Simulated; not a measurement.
Timings for C2H5ClMg: HF and r²SCAN

C2H5ClMg (SMILES [CH2]C.[Mg][Cl]) has 9 atoms, and is taken here as neutral and with spin multiplicity 3, which need not be its ground state. A run at the r²SCAN-D4/def2-SVP level (89 basis functions) needed 2.5 s, on 2 threads of an Arm Neoverse V2.

Neighbour distances: Mg–Cl 2.22 Å, C–C 1.47 Å, C–H 1.08 to 1.10 Å. No bond of normal length joins C2H5 and MgCl, which come within 3.00 Å. Single points, computed with an electronic-structure code. Settings: unrestricted. Each one ran with 2 threads of an Arm Neoverse V2.

Method     Basis                    Energy (hartree)  Wall time  Notes
r²SCAN-D4  def2-SVP (89 functions)  −739.10942        2.5 s      no search from other starts
HF         STO-3G (33 functions)    −729.40371        0.14 s

No cost ratio is given, since the runs differ in settings.

The r²SCAN-D4/def2-SVP run was launched with:
    dft run input.yaml --threads 2 --pin off --max-ram 5220MiB --events-out events.jsonl --progress --plain --runs-dir runs

Each time is the wall time of a single run on a host shared with other jobs, which makes it rough. The times of the program are those of a development build of December 2026. Unless noted, its times include a search for a lower state from other starts. Results belong to these settings; their convergence is not shown here.
